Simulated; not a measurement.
# The cost of calculations on CH4CuOSi

CH4CuOSi (SMILES C[Si]=[O+][CuH-]) has 8 atoms, and is taken here as neutral and with spin multiplicity 2. A run at the CCSD(T)/def2-SVP level (97 basis functions) needed 79 s, on 2 threads of an Arm Neoverse V1.

Neighbour distances include: Cu–O 1.85 Å, Si–O 1.58 Å, Si–C 1.91 Å, Cu–H 1.51 Å. Single points, computed with an electronic-structure code. Settings: unrestricted. Each run used 2 threads of an Arm Neoverse V1.
- MP2 (def2-TZVPP, 224 functions; 12 frozen orbitals): 80 s; energy −2044.25564 hartree, correlation energy −1.25263 hartree
- CCSD(T) (def2-SVP, 97 functions; 12 frozen orbitals): 79 s; energy −2043.29208 hartree, correlation energy −0.77613 hartree

No cost ratio is given, since the runs differ in settings. ⟨S²⟩ of the unrestricted determinant reaches 1.05, against 0.75 for a pure spin state. The T1 diagnostic reaches 0.051, so coupled cluster is less dependable here than usual.

Another geometry was used too. Neighbour distances include: Cu–O 1.84 Å, Si–O 1.55 Å, Si–C 1.92 Å, Cu–H 1.47 Å. Single point, computed with an electronic-structure code. Settings: def2-SVP (97 functions); unrestricted; no search from other starts. r²SCAN-D4 took 5.7 s on 2 threads of an Arm Neoverse V1. Result: energy −2045.21039 hartree.

The CCSD(T)/def2-SVP run was launched with `dft run input.yaml --threads 2 --pin off --max-ram 4350MiB --events-out events.jsonl --progress --plain --runs-dir runs`.

Times are wall-clock times, each measured once on a shared host, where other jobs can slow it. The program was a development build of December 2026, and later builds may differ in speed. Unless noted, its times include a search for a lower state from other starts. The results hold for the settings shown, and need not be converged.
